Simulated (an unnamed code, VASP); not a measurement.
# Timings for Sr7Ca3F20: HSE06

The system is an interface cell of composition Sr7Ca3F20. A run at the HSE06 level (30 atoms, 4×4×1 k mesh) needed 16 s in the unnamed code, on one NVIDIA GB300 GPU and 8 threads of an Arm Neoverse V2.

Cell: 30 atoms, edges of 3.833, 3.833 and 29.240 Å, angles of 90°. Single point with forces, populations and analysis of states, computed with the unnamed code. Settings: plane waves to 420 eV with PAW; a 4×4×1 k mesh; no spin polarisation. HSE06 took 16 s on one NVIDIA GB300 GPU and 8 threads of an Arm Neoverse V2. Result: gap 9.14 eV, largest force 0.005 eV/Å.

The cell is the same as above. Single point with forces and stress, computed with VASP 6.6.1. Settings: plane waves to 520 eV with PAW (Ca_sv, F, Sr_sv); a 6×6×1 k mesh; no spin polarisation; PBEsol. Result: gap 6.86 eV, largest force 0.013 eV/Å.

Each time is the wall time of a single run on a shared host, where other jobs can slow it. Other jobs may have used the GPU too. The times of the unnamed code are those of a development build of December 2026. Gaps lie between the cell's highest filled and lowest empty level on the k mesh. The results hold for the settings shown, and need not be converged.
